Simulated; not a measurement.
# Timings for Ge3N4: PBE, CCSD(T) and more

Ge3N4 has 7 atoms, and is taken here as neutral and with spin multiplicity 1. A run at the CCSD(T)/def2-SVP level (152 basis functions) finished in 78 s, on 4 threads of an Arm Neoverse V2, building on an earlier run.

Neighbour distances: Ge–Ge 2.96 Å, Ge–N 1.90 to 2.28 Å, N–N 1.26 to 1.32 Å. Single points, run with an electronic-structure code. Settings: no search from other starts; started from an earlier run. Each one ran with 4 threads of an Arm Neoverse V2.

| Method | Basis | Energy (hartree) | Correlation energy (hartree) | HOMO–LUMO gap (eV) | Dipole (D) | Wall time | Notes |
| --- | --- | --- | --- | --- | --- | --- | --- |
| BLYP-D4 | def2-TZVP (268 functions) | −6450.24180 | – | 1.65 | – | 4.3 s |  |
| PBE-D4 | def2-TZVP (268 functions) | −6448.90949 | – | 1.67 | – | 4.3 s |  |
| r²SCAN-D4 | def2-TZVP (268 functions) | −6449.90831 | – | 1.85 | 0.99 | 9.5 s | also forces |
| HF | def2-TZVP (268 functions) | −6443.79989 | – | 7.96 | – | 18 s |  |
| PBE0-D4 | def2-TZVP (268 functions) | −6449.01157 | – | 3.24 | – | 11 s |  |
| MP2 | def2-TZVP (268 functions) | −6445.41043 | −1.61046 | – | – | 25 s | 31 frozen orbitals |
| RPA@PBE | def2-TZVP (268 functions) | −6445.96326 | −2.28590 | – | – | 10 s | 31 frozen orbitals |
| CCSD(T) | def2-SVP (152 functions) | −6444.13622 | −1.40443 | – | – | 78 s | 31 frozen orbitals |

No ratio to PBE-D4/def2-TZVP is drawn for the higher levels, because of different settings or a start from an earlier run.

The CCSD(T)/def2-SVP run was launched with `dft run in.yaml --threads 4 --pin off --events-out ev --progress --plain --max-ram 4787MiB`.

Times are wall-clock times, each measured once on a shared host, where other jobs can slow it. The program was a development build of December 2026, and later builds may differ in speed. Results belong to these settings; their convergence is not shown here.
